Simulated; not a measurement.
# SnC2O4 at 2 levels of theory: results, times and hardware

The system is a crystal of composition SnC2O4. A run at the r²SCAN level (14 atoms, 6×6×5 k mesh) needed 1.8 min, on 1 thread of an Arm Neoverse V2. Every run below took under five minutes.

Cell: 14 atoms, space group C2/c, edges of 6.024, 6.024 and 8.501 Å, angles of 120.3°, 120.3° and 57.5°, 15.20 Å³ per atom. Single points with forces, stress, populations and field gradients, computed with an electronic-structure code. Settings: a 6×6×5 k mesh; no spin polarisation. Hardware for each run: 1 thread of an Arm Neoverse V2.
- PBE (plane waves to 420 eV with PAW): 50 s; gap 2.65 eV, pressure −0.6 GPa, largest force 0.328 eV/Å
- r²SCAN (plane waves to 500 eV with PAW): 1.8 min; gap 3.00 eV, pressure −4.4 GPa, largest force 0.893 eV/Å

No cost ratio is given, since the runs differ in settings.

The r²SCAN run was launched with `dft run input.yaml --threads 1 --pin off --max-ram 2560MiB --backend cpu --events-out ev --progress --plain --runs-dir out`.

Each time is the wall time of a single run on a host shared with other jobs, which makes it rough. The program was a development build of December 2026, and later builds may differ in speed. Gaps are read on the k mesh, which can miss the band edges. The results hold for the settings shown, and need not be converged.
